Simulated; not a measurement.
# How long does B3LYP take for WH3SF5?

WH3SF5 has 10 atoms, and is taken here as neutral and with spin multiplicity 1. A geometry optimisation at the B3LYP/def2-SVP level (135 basis functions) finished in 1.7 min, on 4 threads of an Arm Neoverse V1. Every run below took under five minutes.

Neighbour distances at the start: W–S 2.41 Å, W–F 1.85 to 1.88 Å, S–H 1.35 Å, H–H 0.72 Å. No bond of normal length joins WHSF5 and H2, which come within 2.18 Å. Geometry optimisation, computed with an electronic-structure code. Settings: def2-SVP (135 functions); core potential. B3LYP took 1.7 min on 4 threads of an Arm Neoverse V1. Result: energy −966.04128 hartree, dipole 1.97 D.

Neighbour distances at the start: W–S 2.41 Å, W–F 1.83 to 1.85 Å, S–H 1.34 Å, H–H 0.71 Å. No bond of normal length joins WHSF5 and H2, which come within 2.26 Å. Geometry optimisation, computed with an electronic-structure code. Settings: def2-SVP (135 functions); core potential. HF took 76 s on 2 threads of an Arm Neoverse V1. Result: energy −962.44893 hartree, dipole 2.29 D.

The B3LYP run was launched with `dft run input.yaml --threads 4 --pin off --max-ram 5120MiB --backend cpu --events-out ev --progress --plain --runs-dir out`.

Each time is the wall time of a single run on a shared host, where other jobs can slow it. The times of the program are those of a development build of December 2026. Unless noted, its times include a search for a lower state from other starts. Results belong to these settings; their convergence is not shown here.
